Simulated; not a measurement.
What LDA and r²SCAN cost for SnGe15

The system is a periodic cell of composition SnGe15. A relaxation of the atoms and part of the cell at the r²SCAN level (64 atoms, 3×3×3 k mesh) took 46 min, on 16 threads of an Arm Neoverse V2.

Starting cell: 64 atoms, space group P1, edges of 11.365, 11.365 and 11.520 Å, angles of 90°, 23.25 Å³ per atom. Relaxation of the atoms and part of the cell, computed with an electronic-structure code. Further output: fields on a grid. Settings: plane waves to 500 eV with PAW; a 3×3×3 k mesh; no spin polarisation. r²SCAN took 46 min on 16 threads of an Arm Neoverse V2. Result: relaxed volume 23.28 Å³/atom, gap 0.12 eV.

Starting cell: 64 atoms, space group P1, edges of 11.349 Å, angles of 90°, 22.84 Å³ per atom. Relaxation of cell and atoms, run with an electronic-structure code. Further output: fields on a grid. Settings: plane waves to 420 eV with PAW; a 4×4×4 k mesh; no spin polarisation. LDA took 2.0 h on 16 threads of an Arm Neoverse N1. Result: relaxed volume 22.87 Å³/atom, no gap.

The r²SCAN run was launched with:
    dft run input.yaml --threads 16 --pin off --max-ram 24576MiB --backend cpu --events-out ev --progress --plain --runs-dir out

Times are wall-clock times, each measured once on a shared host, where other jobs can slow it. The program was a development build of December 2026, and later builds may differ in speed. Gaps are read on the k mesh, which can miss the band edges. The results hold for the settings shown, and need not be converged.
